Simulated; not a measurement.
# Timings for GaSi23O47: PBE, HSE06 and more

The system is a supercell of composition GaSi23O47. A run at the HSE06 level (71 atoms, 1×1×1 k mesh) finished in 1.8 min, on 8 threads of an Arm Neoverse V2. Every run below took under five minutes.

Cell: 71 atoms, edges of 10.042, 10.042 and 11.019 Å, angles of 90°, 90° and 120°, 13.55 Å³ per atom. Single points with forces, computed with an electronic-structure code. Settings: spin-polarised; total moment held. Hardware for each run: 8 threads of an Arm Neoverse V2.
- PBE (plane waves to 420 eV with PAW (an earlier set); 1×1×1 shifted mesh): 17 s; gap 1.28 eV, largest force 0.031 eV/Å, net moment 1.00 μB
- r²SCAN (plane waves to 500 eV with PAW (an earlier set); 1×1×1 mesh): 17 s; gap 1.98 eV, largest force 0.448 eV/Å, net moment 1.00 μB
- HSE06 (plane waves to 420 eV with PAW (an earlier set); 1×1×1 mesh): 1.8 min; gap 2.59 eV, largest force 0.604 eV/Å, net moment 1.00 μB

No ratio to PBE is drawn for r²SCAN or HSE06, since the runs differ in settings.

The HSE06 run was launched with `dft run input.yaml --threads 8 --pin off --max-ram 19783MiB --backend cpu --events-out ev --progress --plain --runs-dir out`.

Each time is the wall time of a single run on a host shared with other jobs, which makes it rough. The program was a development build of December 2026, and later builds may differ in speed. With spin, its times can include a search for a lower state. Gaps lie between the cell's highest filled and lowest empty level on the k mesh. The 1×1×1 mesh is coarse, and a denser one would cost more. The results hold for the settings shown, and need not be converged.
